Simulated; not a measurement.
# Timings for Si6C6F4: PBEsol and HSE06

The system is a slab of composition Si6C6F4. A run at the HSE06 level (16 atoms, 4×3×1 k mesh) took 8.4 s, on one NVIDIA GB300 GPU and 8 threads of an Arm Neoverse V2. Every run below took under ten seconds.

Cell: 16 atoms, edges of 3.081, 4.357 and 23.202 Å, angles of 90°. Single point with forces, populations and analysis of states, computed with an electronic-structure code. Settings: plane waves to 420 eV with PAW; a 4×3×1 k mesh; no spin polarisation. HSE06 took 8.4 s on one NVIDIA GB300 GPU and 8 threads of an Arm Neoverse V2. Result: gap 2.89 eV, largest force 0.539 eV/Å.

The forces show that the atoms are well away from equilibrium.

Starting cell: 16 atoms, edges of 3.081, 4.357 and 23.202 Å, angles of 90°. Its atoms' positions may differ from those above. Relaxation of the atoms, run with an electronic-structure code. Further output: populations. Settings: plane waves to 420 eV with PAW; a 6×4×1 k mesh; no spin polarisation. PBEsol took 4.8 s on one NVIDIA GB300 GPU and 8 threads of an Arm Neoverse V2. Result: gap 1.76 eV.

The HSE06 run was launched with `dft run in.yaml --threads 8 --pin off --max-ram 118750MiB --runs-dir r --events-out ev --progress --plain --backend cuda --devices 0,`.

Times are wall-clock times, each measured once on a shared host, where other jobs can slow it. Other jobs may have used the GPU too. The program was a development build of December 2026, and later builds may differ in speed. Gaps lie between the cell's highest filled and lowest empty level on the k mesh. Results belong to these settings; their convergence is not shown here.
